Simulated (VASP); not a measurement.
# Timings for VMoO2: revPBE and r²SCAN

The system is a crystal of composition VMoO2. A run at the r²SCAN level (4 atoms, 10×10×10 k mesh) took 5.8 min in VASP, with 1 MPI rank on an AMD EPYC 9R45 (Zen 5).

Cell: 4 atoms, space group R-3m, edges of 2.857, 2.857 and 5.458 Å, angles of 105.2°, 105.2° and 60°, 9.19 Å³ per atom. Single points with forces and stress, run with VASP 6.6.1. Settings: no spin polarisation.

| Method | Basis | k mesh | Gap (eV) | Pressure (GPa) | Largest force (eV/Å) | Wall time | Hardware | Notes |
| --- | --- | --- | --- | --- | --- | --- | --- | --- |
| revPBE | PAW (Mo_sv, O, V_sv), 600 eV | 7×7×7 | none | 33.0 | 2.359 | 37 s | 1 MPI rank, AMD EPYC (Zen 5) |  |
| r²SCAN | PAW (Mo_sv, O, V_sv), 520 eV | 10×10×10 | none | 25.8 | 2.294 | 5.8 min | 1 MPI rank, AMD EPYC 9R45 (Zen 5) | also populations |

No ratio is drawn from the two times, since the runs differ in hardware and settings. The forces show that the atoms are well away from equilibrium. The time of r²SCAN includes a first step with PBE, which took 68 s.

Each step of the r²SCAN run was launched with `mpirun -np 1 vasp_std > vasp.out`.

Each time is the wall time of a single run on a host shared with other jobs, which makes it rough. Results belong to these settings; their convergence is not shown here.
